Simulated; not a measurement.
# The cost of calculations on Cd32O31

The system is a supercell of composition Cd32O31 with a charge of −1 per cell. A run at the HSE06 level (63 atoms, 1×1×1 shifted k mesh) finished in 58 s, on one NVIDIA GB300 GPU and 8 threads of an Arm Neoverse V2. Every run below took under a minute.

Cell: 63 atoms, edges of 9.381 Å, angles of 90°, 13.10 Å³ per atom. Single point with forces, populations and analysis of states, computed with an electronic-structure code. Settings: plane waves to 420 eV with PAW; a 1×1×1 shifted k mesh; spin-polarised; symmetry off. HSE06 took 58 s on one NVIDIA GB300 GPU and 8 threads of an Arm Neoverse V2. Result: gap 0.48 eV, largest force 0.069 eV/Å, net moment 1.00 μB.

At one k point in this cell, the results of HSE06 may be off.

Starting cell: 63 atoms, edges of 9.381 Å, angles of 90°, 13.10 Å³ per atom. Its atoms' positions may differ from those above. Relaxation of the atoms, run with an electronic-structure code. Further output: populations. Settings: plane waves to 420 eV with PAW; a 1×1×1 shifted k mesh; spin-polarised; symmetry off. PBEsol took 6.8 s on one NVIDIA GB300 GPU and 8 threads of an Arm Neoverse V2. Result: gap 0.14 eV, net moment 1.00 μB.

The HSE06 run was launched with `dft run in.yaml --threads 8 --pin off --max-ram 118750MiB --runs-dir r --events-out ev --progress --plain --backend cuda --devices 0,`.

Each time is the wall time of a single run on a shared host, where other jobs can slow it. Other jobs may have used the GPU too. The times of the program are those of a development build of December 2026. With spin, its times can include a search for a lower state. Gaps lie between the cell's highest filled and lowest empty level on the k mesh. Results belong to these settings; their convergence is not shown here.
